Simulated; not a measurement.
GaNH5OCl: results and run times by method

GaNH5OCl has 9 atoms, and is taken here as neutral and with spin multiplicity 1. A geometry optimisation at the B3LYP/def2-SVP level (103 basis functions) took 52 s, on 2 threads of an Arm Neoverse V1. Every run below took under a minute.

Neighbour distances at the start include: Ga–O 1.79 Å, Ga–N 1.81 Å, Ga–H 1.57 Å, Cl–H 1.34 Å. No bond of normal length joins GaNH4O and HCl, which come within 1.86 Å. Geometry optimisation, computed with an electronic-structure code. Settings: def2-SVP (103 functions). B3LYP took 52 s on 2 threads of an Arm Neoverse V1. Result: energy −2517.65275 hartree, dipole 2.46 D.

Neighbour distances at the start include: Ga–O 1.80 Å, Ga–N 1.91 Å, Ga–H 1.56 Å, Cl–H 1.35 Å. No bond of normal length joins GaNH4O and HCl, which come within 2.25 Å. Geometry optimisation, run with an electronic-structure code. Settings: def2-SVP (103 functions). PBE took 58 s on 2 threads of an Intel Xeon Platinum 8259CL (Cascade Lake). Result: energy −2517.02343 hartree, dipole 4.39 D.

The B3LYP run was launched with:
    dft run input.yaml --threads 2 --pin off --max-ram 3072MiB --backend cpu --events-out ev --progress --plain --runs-dir out

Each time is the wall time of a single run on a shared host, where other jobs can slow it. The times of the program are those of a development build of December 2026. Unless noted, its times include a search for a lower state from other starts. Results belong to these settings; their convergence is not shown here.
